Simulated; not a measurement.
# The cost of calculations on Al2SiH5OF

Al2SiH5OF (SMILES [F][AlH][SiH2][O][AlH2]) has 10 atoms, and is taken here as neutral and with spin multiplicity 1. A run at the r²SCAN-D4/def2-SVP level (107 basis functions) took 1.2 s, on 2 threads of an Intel Xeon Platinum 8488C (Sapphire Rapids).

Neighbour distances include: Al–Si 2.43 Å, Al–F 1.65 Å, Si–O 1.67 Å, Al–O 1.66 Å. Single points, computed with an electronic-structure code. Each run used 2 threads of an Intel Xeon Platinum 8488C (Sapphire Rapids).
- r²SCAN-D4 (def2-SVP, 107 functions; no search from other starts): 1.2 s; energy −952.00735 hartree, HOMO–LUMO gap 4.29 eV
- HF (STO-3G, 42 functions): 0.18 s; energy −938.49914 hartree

No cost ratio is given, since the runs differ in settings.

The r²SCAN-D4/def2-SVP run was launched with `dft run input.yaml --threads 2 --pin off --max-ram 4350MiB --events-out events.jsonl --progress --plain --runs-dir runs`.

Times are wall-clock times, each measured once on a host shared with other jobs, which makes it rough. The times of the program are those of a development build of December 2026. Unless noted, its times include a search for a lower state from other starts. Results belong to these settings; their convergence is not shown here.
